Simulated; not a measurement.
How long does B3LYP take for SiH5S?

SiH5S has 7 atoms, and is taken here as neutral and with spin multiplicity 2. A geometry optimisation at the B3LYP-D4/def2-mTZVP level (59 basis functions) needed 6.4 s, on 2 threads of an Arm Neoverse V2.

Neighbour distances at the start: S–H 1.36 Å, Si–H 1.44 to 1.48 Å. No bond of normal length joins SiH4 and HS, which come within 2.66 Å. Geometry optimisation, run with an electronic-structure code. Settings: def2-mTZVP (59 functions); unrestricted. B3LYP-D4 took 6.4 s on 2 threads of an Arm Neoverse V2. Result: energy −690.67486 hartree, dipole 1.23 D.

Another geometry was used too. Neighbour distances: S–H 1.35 to 1.57 Å, Si–H 1.49 to 1.75 Å. The geometry need not be a minimum. Single point with forces, computed with an electronic-structure code. Settings: def2-TZVP; unrestricted. PBE0-D4 took 27 s on 2 threads of an Arm Neoverse N1. Result: energy −690.37002 hartree.

The B3LYP-D4/def2-mTZVP run was launched with:
    dft run input.yaml --threads 2 --pin off --max-ram 3072MiB --backend cpu --events-out ev --progress --plain --runs-dir out

Each time is the wall time of a single run on a host shared with other jobs, which makes it rough. The times of the program are those of a development build of December 2026. Unless noted, its times include a search for a lower state from other starts. Results belong to these settings; their convergence is not shown here.
